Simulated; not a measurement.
# CH9NSi2 at 2 levels of theory: results, times and hardware

CH9NSi2 has 13 atoms, and is taken here as neutral and with spin multiplicity 1. A run at the r²SCAN-D4/def2-SVP level (109 basis functions) took 2.1 s, on 2 threads of an Arm Neoverse V1. Every run below took under ten seconds.

Neighbour distances include: Si–N 1.74 Å, Si–C 1.92 Å, Si–H 1.46 to 1.49 Å, N–H 1.01 Å. No bond of normal length joins CH4Si and SiNH5, which come within 2.53 Å. Single points, run with an electronic-structure code. Hardware for each run: 2 threads of an Arm Neoverse V1.

| Method | Basis | Energy (hartree) | Wall time | Notes |
| --- | --- | --- | --- | --- |
| r²SCAN-D4 | def2-SVP (109 functions) | −676.84722 | 2.1 s | no search from other starts |
| HF | STO-3G (37 functions) | −667.54127 | 0.16 s |  |

No ratio is drawn from the two times, since the runs differ in settings.

The r²SCAN-D4/def2-SVP run was launched with `dft run input.yaml --threads 2 --pin off --max-ram 4350MiB --events-out events.jsonl --progress --plain --runs-dir runs`.

Each time is the wall time of a single run on a host shared with other jobs, which makes it rough. The program was a development build of December 2026, and later builds may differ in speed. Unless noted, its times include a search for a lower state from other starts. Results belong to these settings; their convergence is not shown here.
